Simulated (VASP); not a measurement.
# The cost of calculations on Ta16O

The system is a supercell of composition Ta16O. A run at the r²SCAN level (17 atoms, 3×3×3 k mesh) finished in 29 min in VASP, with 1 MPI rank on an AMD EPYC (Zen 5).

Cell: 17 atoms, edges of 6.641 Å, angles of 90°, 17.23 Å³ per atom. Single points with forces and stress, run with VASP 6.6.1. Settings: a 3×3×3 k mesh; no spin polarisation.

| Method | Basis | Gap (eV) | Pressure (GPa) | Largest force (eV/Å) | Wall time | Hardware | Notes |
| --- | --- | --- | --- | --- | --- | --- | --- |
| PBE | PAW (O, Ta_pv), 520 eV | none | 7.4 | 0.059 | 16 min | 1 MPI rank, AMD EPYC (Zen 3) | also fields on a grid |
| r²SCAN | PAW (O, Ta_pv), 580 eV | none | 5.2 | 0.074 | 29 min | 1 MPI rank, AMD EPYC (Zen 5) |  |

No cost ratio is given, since the runs differ in hardware and settings. The time of r²SCAN includes a first step with PBE, which took 8.8 min.

Each step of the r²SCAN run was launched with `mpirun -np 1 vasp_std > vasp.out`.

Times are wall-clock times, each measured once on a shared host, where other jobs can slow it. The results hold for the settings shown, and need not be converged.
